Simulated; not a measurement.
# Timings for GaSiH6Cl: PBE, CCSD(T) and more

GaSiH6Cl has 9 atoms, and is taken here as neutral and with spin multiplicity 1. A run at the CCSD(T)/def2-TZVPP level (216 basis functions) needed 80 s, on 4 threads of an Arm Neoverse V1.

Neighbour distances: Ga–Cl 2.16 Å, Ga–H 1.56 Å, Si–H 1.48 to 1.50 Å. No bond of normal length joins GaH2Cl and SiH4, which come within 2.14 Å. The geometry need not be a minimum. Single points, computed with an electronic-structure code. Each run used 4 threads of an Arm Neoverse V1.

| Method | Basis | Energy (hartree) | Correlation energy (hartree) | HOMO–LUMO gap (eV) | Wall time | Notes |
| --- | --- | --- | --- | --- | --- | --- |
| BLYP-D4 | def2-TZVPP (216 functions) | −2678.25896 | – | – | 1.8 s |  |
| PBE-D4 | def2-TZVPP (216 functions) | −2677.55333 | – | – | 1.8 s |  |
| B97M-V | def2-TZVPP (216 functions) | −2677.64015 | – | – | 8.5 s |  |
| r²SCAN-D4 | def2-TZVPP (216 functions) | −2678.12738 | – | – | 4.2 s |  |
| HF | STO-3G (42 functions) | −2644.57775 | – | – | 0.15 s |  |
| B3LYP-D4 | def2-TZVPP (216 functions) | −2678.30617 | – | – | 2.5 s |  |
| PBE0-D4 | def2-TZVPP (216 functions) | −2677.66694 | – | 6.95 | 2.7 s |  |
| ωB97M-V | def2-TZVPP (216 functions) | −2678.02512 | – | – | 8.5 s |  |
| PBE-QIDH | def2-TZVPP (216 functions) | −2677.15949 | – | – | 4.5 s | 19 frozen orbitals |
| MP2 | def2-QZVPP (409 functions) | −2676.13852 | −0.84781 | – | 17 s | 19 frozen orbitals |
| RPA@PBE | def2-TZVPP (216 functions) | −2676.17458 | −1.01056 | – | 3.9 s | 19 frozen orbitals |
| CCSD(T) | def2-TZVPP (216 functions) | −2675.87073 | −0.64284 | – | 80 s | 19 frozen orbitals |

On like hardware and at like settings, PBE-QIDH/def2-TZVPP took about 2.5 times as long as PBE-D4/def2-TZVPP, RPA@PBE/def2-TZVPP about 2.2 times and CCSD(T)/def2-TZVPP about 44 times. No ratio to PBE-D4/def2-TZVPP is drawn for MP2/def2-QZVPP, since the runs differ in settings.

The CCSD(T)/def2-TZVPP run was launched with `dft run in.yaml --threads 4 --pin off --events-out ev --progress --plain --max-ram 9574MiB`.

Each time is the wall time of a single run on a host shared with other jobs, which makes it rough. The times of the program are those of a development build of December 2026. Unless noted, its times include a search for a lower state from other starts. Results belong to these settings; their convergence is not shown here.
